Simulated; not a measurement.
# AlBH2Se: results and run times by method

AlBH2Se has 5 atoms, and is taken here as neutral and with spin multiplicity 1. A run at the CCSD(T)/def2-TZVPP level (149 basis functions) finished in 9.5 s, on 2 threads of an Intel Xeon Platinum 8259CL (Cascade Lake). Every run below took under ten seconds.

Neighbour distances include: Al–Se 2.34 Å, B–Se 1.95 Å, Al–B 2.00 Å, Al–H 1.57 Å. Single points, computed with an electronic-structure code. Settings: def2-TZVPP (149 functions). Each one ran with 2 threads of an Intel Xeon Platinum 8259CL (Cascade Lake).
- PBE-D4: 1.6 s; energy −2669.51279 hartree
- r²SCAN-D4: 2.9 s; energy −2669.99426 hartree
- B3LYP-D4: 2.9 s; energy −2670.11702 hartree
- PBE0-D4: 2.5 s; energy −2669.61747 hartree, HOMO–LUMO gap 4.18 eV
- ωB97M-V: 6.5 s; energy −2669.88153 hartree
- CCSD(T) (15 frozen orbitals): 9.5 s; energy −2668.10637 hartree, correlation energy −0.48225 hartree

With matching settings and hardware, r²SCAN-D4 took about 1.8 times as long as PBE-D4, ωB97M-V about 4.2 times and CCSD(T) about 6.1 times.

The CCSD(T) run was launched with `dft run in.yaml --threads 2 --pin off --events-out ev --progress --plain --max-ram 4352MiB`.

Each time is the wall time of a single run on a host shared with other jobs, which makes it rough. The program was a development build of December 2026, and later builds may differ in speed. Unless noted, its times include a search for a lower state from other starts. The results hold for the settings shown, and need not be converged.
